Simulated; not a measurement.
# CH8Si2Sn at 2 levels of theory: results, times and hardware

CH8Si2Sn (SMILES C[SiH2][SiH2][SnH]) has 12 atoms, and is taken here as neutral and with spin multiplicity 1. A run at the r²SCAN-D4/def2-SVP level (116 basis functions) needed 1.2 s, on 2 threads of an Intel Xeon 6975P-C (Granite Rapids). Every run below took under ten seconds.

Neighbour distances include: Sn–Si 2.60 Å, Si–Si 2.34 Å, Si–C 1.90 Å, Sn–H 1.82 Å. Single points, computed with an electronic-structure code. Hardware for each run: 2 threads of an Intel Xeon 6975P-C (Granite Rapids).

| Method | Basis | Energy (hartree) | Wall time | Notes |
| --- | --- | --- | --- | --- |
| r²SCAN-D4 | def2-SVP (116 functions) | −835.96360 | 1.2 s | no search from other starts; core potential |
| HF | STO-3G (58 functions) | −6576.55178 | 0.36 s |  |

No ratio is drawn from the two times, since the runs differ in settings.

The r²SCAN-D4/def2-SVP run was launched with `dft run input.yaml --threads 2 --pin off --max-ram 4350MiB --events-out events.jsonl --progress --plain --runs-dir runs`.

Times are wall-clock times, each measured once on a host shared with other jobs, which makes it rough. The program was a development build of December 2026, and later builds may differ in speed. Unless noted, its times include a search for a lower state from other starts. The results hold for the settings shown, and need not be converged.
